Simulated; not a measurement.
# What MP2 and CCSD(T) cost for In2N2H8

In2N2H8 (SMILES [NH2+]=[In-]([NH3+])[InH3-]) has 12 atoms, and is taken here as neutral and with spin multiplicity 1. A run at the CCSD(T)/def2-SVP level (120 basis functions) needed 35 s, on 2 threads of an Arm Neoverse V1. Every run below took under a minute.

Neighbour distances: In–In 2.90 Å, In–N 2.04 to 2.48 Å, In–H 1.74 to 1.78 Å, N–H 1.01 to 1.03 Å. Single points, run with an electronic-structure code. Settings: core potential. Hardware for each run: 2 threads of an Arm Neoverse V1.
- MP2 (def2-TZVPP, 274 functions; 10 frozen orbitals): 11 s; energy −493.08062 hartree, correlation energy −1.05553 hartree
- CCSD(T) (def2-SVP, 120 functions; 10 frozen orbitals): 35 s; energy −492.49956 hartree, correlation energy −0.62799 hartree

No ratio is drawn from the two times, since the runs differ in settings.

The CCSD(T)/def2-SVP run was launched with `dft run input.yaml --threads 2 --pin off --max-ram 5220MiB --events-out events.jsonl --progress --plain --runs-dir runs`.

Each time is the wall time of a single run on a shared host, where other jobs can slow it. The times of the program are those of a development build of December 2026. Unless noted, its times include a search for a lower state from other starts. Results belong to these settings; their convergence is not shown here.
